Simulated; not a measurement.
# GeSi2H3S at 2 levels of theory: results, times and hardware

GeSi2H3S (SMILES [SiH2]=[Ge]1[SiH]=[S+]1) has 7 atoms, and is taken here with a charge of +1 and with spin multiplicity 1. A run at the r²SCAN-D4/def2-SVP level (101 basis functions) needed 1.3 s, on 2 threads of an Intel Xeon 6975P-C (Granite Rapids). Every run below took under ten seconds.

Neighbour distances: Ge–S 2.42 Å, Ge–Si 2.42 to 2.53 Å, Si–S 2.10 Å, Si–H 1.46 to 1.48 Å. Single points, computed with an electronic-structure code. Each one ran with 2 threads of an Intel Xeon 6975P-C (Granite Rapids).
- r²SCAN-D4 (def2-SVP, 101 functions; no search from other starts): 1.3 s; energy −3055.02003 hartree, HOMO–LUMO gap 1.63 eV
- HF (STO-3G, 48 functions): 0.26 s; energy −3017.64130 hartree

No cost ratio is given, since the runs differ in settings.

The r²SCAN-D4/def2-SVP run was launched with `dft run input.yaml --threads 2 --pin off --max-ram 4350MiB --events-out events.jsonl --progress --plain --runs-dir runs`.

Each time is the wall time of a single run on a shared host, where other jobs can slow it. The times of the program are those of a development build of December 2026. Unless noted, its times include a search for a lower state from other starts. Results belong to these settings; their convergence is not shown here.
